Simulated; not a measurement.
How long does MP2 take for C3H9Sb?

C3H9Sb has 13 atoms, and is taken here with a charge of −1 and with spin multiplicity 2. A run at the MP2/def2-SVP level (113 basis functions) took 2.0 s, on 1 thread of an AMD EPYC 9R45 (Zen 5). Every run below took under a minute.

Neighbour distances: C–Sb 2.22 to 2.38 Å, C–H 1.10 to 1.11 Å. Single points, computed with an electronic-structure code. Settings: def2-SVP (113 functions); unrestricted; core potential. Each run used 1 thread of an AMD EPYC 9R45 (Zen 5).

Method   Energy (hartree)  Correlation energy (hartree)  Wall time  Notes
PBE      −359.64995        –                             2.4 s
SVWN5    −358.30936        –                             1.1 s
r²SCAN   −359.84802        –                             4.8 s
HF       −357.91776        –                             1.9 s
B3LYP    −359.92220        –                             3.9 s
PBE0-D4  −359.69767        –                             3.9 s
ωB97M-V  −359.69750        –                             13 s
MP2      −358.49532        −0.57756                      2.0 s      7 frozen orbitals

No ratio to PBE is drawn for the higher levels, because of searches for a lower state.

The MP2 run was launched with:
    dft run input.yaml --threads 1 --pin off --max-ram 3480MiB --events-out events.jsonl --progress --plain --runs-dir runs

Times are wall-clock times, each measured once on a host shared with other jobs, which makes it rough. The times of the program are those of a development build of December 2026. Unless noted, its times include a search for a lower state from other starts. Results belong to these settings; their convergence is not shown here.
